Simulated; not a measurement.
# The cost of calculations on AsTe4

AsTe4 has 5 atoms, and is taken here with a charge of +1 and with spin multiplicity 3, which need not be its ground state. A run at the MP2/def2-TZVP level (248 basis functions) needed 29 s, on 4 threads of an Arm Neoverse V2, building on an earlier run.

Neighbour distances: Te–Te 2.65 to 3.44 Å, As–Te 2.62 to 2.76 Å. Single points, computed with an electronic-structure code. Settings: unrestricted; no search from other starts. Each run used 4 threads of an Arm Neoverse V2.

| Method | Basis | Energy (hartree) | Correlation energy (hartree) | Wall time | Notes |
| --- | --- | --- | --- | --- | --- |
| PBE-D4 | def2-TZVP (248 functions) | −3307.52404 | – | 7.5 s | core potential; started from an earlier run |
| r²SCAN-D4 | def2-TZVP (248 functions) | −3308.26435 | – | 18 s | core potential; started from an earlier run |
| HF | STO-3G (126 functions) | −28397.78313 | – | 9.0 s |  |
| BHLYP-D4 | def2-TZVP (248 functions) | −3307.60597 | – | 18 s | core potential; started from an earlier run |
| HSE06-D4 | def2-TZVP (248 functions) | −3307.62952 | – | 14 s | core potential; started from an earlier run |
| PBE0-D4 | def2-TZVP (248 functions) | −3307.63201 | – | 15 s | core potential; started from an earlier run |
| MP2 | def2-TZVP (248 functions) | −3304.13712 | −2.07166 | 29 s | 25 frozen orbitals; core potential; started from an earlier run |

No ratio to PBE-D4/def2-TZVP is drawn for the higher levels, because of a start from an earlier run.

The MP2/def2-TZVP run was launched with `dft run in.yaml --threads 4 --pin off --events-out ev --progress --plain --max-ram 4787MiB`.

Each time is the wall time of a single run on a shared host, where other jobs can slow it. The times of the program are those of a development build of December 2026. The results hold for the settings shown, and need not be converged.
